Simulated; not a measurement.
Timings for AlAsH3F3: r²SCAN and CAM-B3LYP

AlAsH3F3 (SMILES [F][Al-]([F])([F])[AsH3+]) has 8 atoms, and is taken here as neutral and with spin multiplicity 3, which need not be its ground state. A run at the CAM-B3LYP/STO-3G level (45 basis functions) needed 12 s, on 4 threads of an Arm Neoverse V1. Every run below took under a minute.

Neighbour distances: Al–As 2.60 Å, Al–F 1.65 Å, As–H 1.50 Å. Single point with forces, run with an electronic-structure code. Settings: STO-3G (45 functions); unrestricted; density fitting. CAM-B3LYP took 12 s on 4 threads of an Arm Neoverse V1. Result: energy −2746.77617 hartree, dipole 1.20 D.

Another geometry was used too. Neighbour distances: Al–As 2.53 Å, Al–F 1.65 Å, As–H 1.49 Å. Single point, computed with an electronic-structure code. Settings: def2-SVP (107 functions); unrestricted; no search from other starts. r²SCAN-D4 took 9.3 s on 2 threads of an Arm Neoverse V1. Result: energy −2778.86767 hartree.

The CAM-B3LYP/STO-3G run was launched with:
    dft run in.yaml --threads 4 --pin off --events-out ev --progress --plain --max-ram 10444MiB

Each time is the wall time of a single run on a shared host, where other jobs can slow it. The program was a development build of December 2026, and later builds may differ in speed. Unless noted, its times include a search for a lower state from other starts. Results belong to these settings; their convergence is not shown here.
